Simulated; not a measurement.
# The cost of calculations on Ru2Br6

Ru2Br6 has 8 atoms, and is taken here as neutral and with spin multiplicity 1. A run at the MP2/def2-SVP level (254 basis functions) finished in 61 s, on 4 threads of an Arm Neoverse V2, building on an earlier run.

Neighbour distances: Ru–Ru 2.16 Å, Ru–Br 2.37 Å. Single points, run with an electronic-structure code. Settings: no search from other starts. Each one ran with 4 threads of an Arm Neoverse V2.

| Method | Basis | Energy (hartree) | Correlation energy (hartree) | HOMO–LUMO gap (eV) | Dipole (D) | Wall time | Notes |
| --- | --- | --- | --- | --- | --- | --- | --- |
| PBE-D4 | def2-SVP (254 functions) | −15630.89023 | – | 0.58 | – | 9.0 s | core potential; started from an earlier run |
| r²SCAN-D4 | def2-TZVP (368 functions) | −15635.03118 | – | 0.69 | 0.03 | 35 s | core potential; started from an earlier run; also forces |
| HF | STO-3G (162 functions) | −24063.68646 | – | 9.32 | – | 14 s |  |
| PBE0-D4 | def2-SVP (254 functions) | −15631.24992 | – | 2.16 | – | 26 s | core potential; started from an earlier run |
| MP2 | def2-SVP (254 functions) | −15623.19432 | −2.37487 | – | – | 61 s | 54 frozen orbitals; core potential; started from an earlier run |

No ratio to PBE-D4/def2-SVP is drawn for r²SCAN-D4/def2-TZVP, PBE0-D4/def2-SVP or MP2/def2-SVP, because of different settings or a start from an earlier run.

The MP2/def2-SVP run was launched with `dft run in.yaml --threads 4 --pin off --events-out ev --progress --plain --max-ram 6963MiB`.

Each time is the wall time of a single run on a shared host, where other jobs can slow it. The times of the program are those of a development build of December 2026. Results belong to these settings; their convergence is not shown here.
